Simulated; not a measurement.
# The cost of calculations on CH3Cl2FMoO2

CH3Cl2FMoO2 has 10 atoms, and is taken here as neutral and with spin multiplicity 1. A run at the r²SCAN-D4/def2-SVP level (138 basis functions) finished in 3.9 s, on 2 threads of an Arm Neoverse V2. Every run below took under ten seconds.

Neighbour distances include: Mo–Cl 2.16 to 2.21 Å, Mo–F 1.86 Å, Mo–O 1.65 to 2.68 Å, C–O 1.31 Å. Single points, computed with an electronic-structure code. Each run used 2 threads of an Arm Neoverse V2.

| Method | Basis | Energy (hartree) | HOMO–LUMO gap (eV) | Wall time | Notes |
| --- | --- | --- | --- | --- | --- |
| r²SCAN-D4 | def2-SVP (138 functions) | −1278.19679 | 0.70 | 3.9 s | no search from other starts; core potential |
| HF | STO-3G (68 functions) | −5129.98335 | – | 1.8 s |  |

No cost ratio is given, since the runs differ in settings.

The r²SCAN-D4/def2-SVP run was launched with `dft run input.yaml --threads 2 --pin off --max-ram 6090MiB --events-out events.jsonl --progress --plain --runs-dir runs`.

Times are wall-clock times, each measured once on a shared host, where other jobs can slow it. The program was a development build of December 2026, and later builds may differ in speed. Unless noted, its times include a search for a lower state from other starts. Results belong to these settings; their convergence is not shown here.
